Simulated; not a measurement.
# Timings for CH2SSi: PBE, CCSD(T) and more

CH2SSi has 5 atoms, and is taken here as neutral and with spin multiplicity 1. A run at the CCSD(T)/def2-TZVPP level (143 basis functions) finished in 6.0 s, on 2 threads of an Arm Neoverse V1. Every run below took under ten seconds.

Neighbour distances: Si–S 1.97 Å, C–S 1.63 Å, C–H 1.08 Å. Single points, computed with an electronic-structure code. Settings: def2-TZVPP (143 functions). Each one ran with 2 threads of an Arm Neoverse V1.
- PBE-D4: 2.5 s; energy −726.56162 hartree
- r²SCAN-D4: 2.9 s; energy −726.84166 hartree
- B3LYP-D4: 1.6 s; energy −726.96223 hartree
- PBE0-D4: 1.6 s; energy −726.60930 hartree, HOMO–LUMO gap 3.00 eV
- ωB97M-V: 6.0 s; energy −726.85019 hartree
- CCSD(T) (11 frozen orbitals): 6.0 s; energy −725.90531 hartree, correlation energy −0.51767 hartree

At the same numerical settings on the same kind of machine, r²SCAN-D4 took about 1.1 times as long as PBE-D4, ωB97M-V about 2.4 times and CCSD(T) about 2.4 times.

The CCSD(T) run was launched with `dft run in.yaml --threads 2 --pin off --events-out ev --progress --plain --max-ram 4352MiB`.

Each time is the wall time of a single run on a host shared with other jobs, which makes it rough. The program was a development build of December 2026, and later builds may differ in speed. Unless noted, its times include a search for a lower state from other starts. The results hold for the settings shown, and need not be converged.
